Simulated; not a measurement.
# Ga15P15O: results and run times by method

The system is a supercell of composition Ga15P15O with a charge of −1 per cell. A run at the HSE06 level (31 atoms, 1×1×1 shifted k mesh) needed 3.0 min, on 8 threads of an Arm Neoverse V2, building on an earlier run. Every run below took under five minutes.

Cell: 31 atoms, edges of 9.442 Å, angles of 109.5°, 20.91 Å³ per atom. Single points with forces, run with an electronic-structure code. Settings: a 1×1×1 shifted k mesh; spin-polarised; total moment held. Each one ran with 8 threads of an Arm Neoverse V2.
- PBE (plane waves to 550 eV with PAW (an earlier set)): 15 s; gap 0.12 eV, largest force 0.016 eV/Å, net moment 1.00 μB
- r²SCAN (plane waves to 500 eV with PAW (an earlier set)): 23 s; gap 0.24 eV, largest force 0.290 eV/Å, net moment 1.00 μB
- HSE06 (plane waves to 420 eV with PAW (an earlier set); started from an earlier run; also populations, field gradients and analysis of states): 3.0 min; gap 0.67 eV, largest force 0.221 eV/Å, net moment 1.00 μB

No ratio to PBE is drawn for r²SCAN or HSE06, since the runs differ in settings. At one k point in this cell, the results of HSE06 may be off.

The HSE06 run was launched with `dft run input.yaml --threads 8 --pin off --max-ram 19783MiB --backend cpu --events-out ev --progress --plain --runs-dir out`.

Times are wall-clock times, each measured once on a host shared with other jobs, which makes it rough. The times of the program are those of a development build of December 2026. With spin, its times can include a search for a lower state. Gaps lie between the cell's highest filled and lowest empty level on the k mesh. The 1×1×1 mesh is coarse, and a denser one would cost more. The results hold for the settings shown, and need not be converged.
